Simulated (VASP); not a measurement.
# Sr2Al2O: results and run times by method

The system is a crystal of composition Sr2Al2O. A run at the r²SCAN level (10 atoms, 6×4×8 k mesh) needed 37 min in VASP, with 1 MPI rank on an AMD EPYC (Zen 5).

Cell: 10 atoms, space group Pbam, edges of 5.363, 11.268 and 3.837 Å, angles of 90°, 23.19 Å³ per atom. Single points with forces and stress, computed with VASP 6.6.1. Settings: a 6×4×8 k mesh; no spin polarisation. Each run used 1 MPI rank on an AMD EPYC (Zen 5).
- PBE (plane waves to 600 eV with PAW (Al, O, Sr_sv)): 10 min; no gap, pressure 0.1 GPa, largest force 0.015 eV/Å
- r²SCAN (plane waves to 660 eV with PAW (Al, O, Sr_sv)): 37 min; no gap, pressure −0.8 GPa, largest force 0.272 eV/Å

No cost ratio is given, since the runs differ in settings. The time of r²SCAN includes a first step with PBE, which took 9.7 min.

Each step of the r²SCAN run was launched with `mpirun -np 1 vasp_std > vasp.out`.

Each time is the wall time of a single run on a host shared with other jobs, which makes it rough. Results belong to these settings; their convergence is not shown here.
